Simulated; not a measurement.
The cost of calculations on SnGeH3ClF

SnGeH3ClF (SMILES [F][Sn]([Cl])[GeH3]) has 7 atoms, and is taken here as neutral and with spin multiplicity 2. A run at the CCSD(T)/def2-SVP level (105 basis functions) finished in 63 s, on 2 threads of an Arm Neoverse V2. Every run below took under five minutes.

Neighbour distances: Sn–Ge 2.70 Å, Sn–Cl 2.39 Å, Sn–F 1.96 Å, Ge–H 1.53 Å. Single points, computed with an electronic-structure code. Settings: unrestricted; core potential. Hardware for each run: 2 threads of an Arm Neoverse V2.

Method   Basis                       Energy (hartree)  Correlation energy (hartree)  Dipole (D)  Wall time  Notes
PBE0     def2-TZVPD (223 functions)  −2852.77775       –                             4.15        23 s       also forces
MP2      def2-TZVPP (213 functions)  −2850.53654       −0.99922                      –           13 s       19 frozen orbitals
CCSD(T)  def2-SVP (105 functions)    −2849.66128       −0.68834                      –           63 s       19 frozen orbitals

No ratio to PBE0/def2-TZVPD is drawn for MP2/def2-TZVPP or CCSD(T)/def2-SVP, since the runs differ in settings.

Another geometry was used too. Neighbour distances: Sn–Ge 2.90 Å, Sn–Cl 2.37 Å, Sn–F 2.07 Å, Ge–H 1.52 to 1.53 Å. Single point, run with an electronic-structure code. Settings: def2-SVP (105 functions); unrestricted; no search from other starts; core potential. r²SCAN-D4 took 5.1 s on 2 threads of an Arm Neoverse V2. Result: energy −2852.71477 hartree.

The CCSD(T)/def2-SVP run was launched with:
    dft run input.yaml --threads 2 --pin off --max-ram 4350MiB --events-out events.jsonl --progress --plain --runs-dir runs

Each time is the wall time of a single run on a shared host, where other jobs can slow it. The times of the program are those of a development build of December 2026. Unless noted, its times include a search for a lower state from other starts. The results hold for the settings shown, and need not be converged.
